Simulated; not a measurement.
The cost of calculations on CuP3H9

CuP3H9 has 13 atoms, and is taken here with a charge of +1 and with spin multiplicity 1. A run at the CCSD(T)/def2-TZVP level (210 basis functions) finished in 2.1 min, on 4 threads of an Arm Neoverse N1, building on an earlier run. Every run below took under five minutes.

Neighbour distances: Cu–P 2.31 to 2.32 Å, P–H 1.42 Å. Single points, computed with an electronic-structure code. Settings: def2-TZVP (210 functions); no search from other starts; started from an earlier run. Each one ran with 4 threads of an Arm Neoverse N1.

Method     Energy (hartree)  Correlation energy (hartree)  HOMO–LUMO gap (eV)  Wall time  Notes
PBE-D4     −2669.12128       –                             4.29                3.5 s
revPBE-D4  −2669.58276       –                             4.31                3.8 s
r²SCAN-D4  −2669.75698       –                             4.61                9.5 s      also forces
PBE0-D4    −2669.21294       –                             6.58                6.5 s
ωB97M-V    −2669.65107       –                             10.75               20 s
ωB97X-V    −2669.52728       –                             10.94               16 s
RPA@PBE    −2667.61392       −1.46588                      –                   8.0 s      24 frozen orbitals
CCSD(T)    −2667.22938       −0.98155                      –                   2.1 min    24 frozen orbitals

No ratio to PBE-D4 is drawn for the higher levels, because of different settings or a start from an earlier run.

The CCSD(T) run was launched with:
    dft run in.yaml --threads 4 --pin off --events-out ev --progress --plain --max-ram 8704MiB

Times are wall-clock times, each measured once on a host shared with other jobs, which makes it rough. The times of the program are those of a development build of December 2026. The results hold for the settings shown, and need not be converged.
